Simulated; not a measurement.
What MP2 and CCSD(T) cost for HfH2O2I2

HfH2O2I2 has 7 atoms, and is taken here as neutral and with spin multiplicity 3, which need not be its ground state. A run at the CCSD(T)/def2-SVP level (122 basis functions) took 5.5 min, on 2 threads of an Arm Neoverse V1. Every run below took under ten minutes.

Neighbour distances: Hf–I 2.95 Å, I–I 3.19 Å, Hf–O 1.91 Å, O–H 0.96 Å. Single points, run with an electronic-structure code. Settings: unrestricted; core potential. Each run used 2 threads of an Arm Neoverse V1.

Method   Basis                       Energy (hartree)  Correlation energy (hartree)  Wall time  Notes
MP2      def2-TZVPP (246 functions)  −793.73538        −1.77626                      42 s       10 frozen orbitals
CCSD(T)  def2-SVP (122 functions)    −792.59049        −0.85907                      5.5 min    10 frozen orbitals

No ratio is drawn from the two times, since the runs differ in settings.

The CCSD(T)/def2-SVP run was launched with:
    dft run input.yaml --threads 2 --pin off --max-ram 5220MiB --events-out events.jsonl --progress --plain --runs-dir runs

Each time is the wall time of a single run on a shared host, where other jobs can slow it. The program was a development build of December 2026, and later builds may differ in speed. Unless noted, its times include a search for a lower state from other starts. The results hold for the settings shown, and need not be converged.
